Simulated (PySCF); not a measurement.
# How long does PBE0 take for C5H7NO3?

C5H7NO3 (SMILES CN(C)c1coc(=O)o1) has 16 atoms, and is taken here as neutral and with spin multiplicity 1. An NMR calculation at the PBE0/pcSseg-1 level (188 basis functions) needed 30 s in PySCF, on 1 thread of an Intel Xeon Platinum 8488C (Sapphire Rapids).

Neighbour distances: C–O 1.19 to 1.39 Å, C–N 1.36 to 1.45 Å, C–C 1.35 Å, C–H 1.07 to 1.10 Å. NMR calculations, computed with PySCF 2.14.0 (with in-house routines). Settings: density fitting. Hardware for each run: 1 thread of an Intel Xeon Platinum 8488C (Sapphire Rapids).

| Method | Basis | Mean C shielding (ppm) | Mean H shielding (ppm) | HOMO–LUMO gap (eV) | Wall time | Notes |
| --- | --- | --- | --- | --- | --- | --- |
| LDA | def2-SVP (161 functions) | 100.1 | 28.15 | 4.36 | 14 s | continuum solvent, acetone; also field gradients and a triplet excitation |
| CAM-B3LYP | 6-31G (95 functions) | 106.3 | 29.75 | 9.30 | 15 s |  |
| PBE0 | pcSseg-1 (188 functions) | 87.7 | 28.47 | 6.74 | 30 s | also field gradients |

No ratio to LDA/def2-SVP is drawn for CAM-B3LYP/6-31G or PBE0/pcSseg-1, since the runs differ in settings.

Times are wall-clock times, each measured once on a shared host, where other jobs can slow it. Results belong to these settings; their convergence is not shown here.
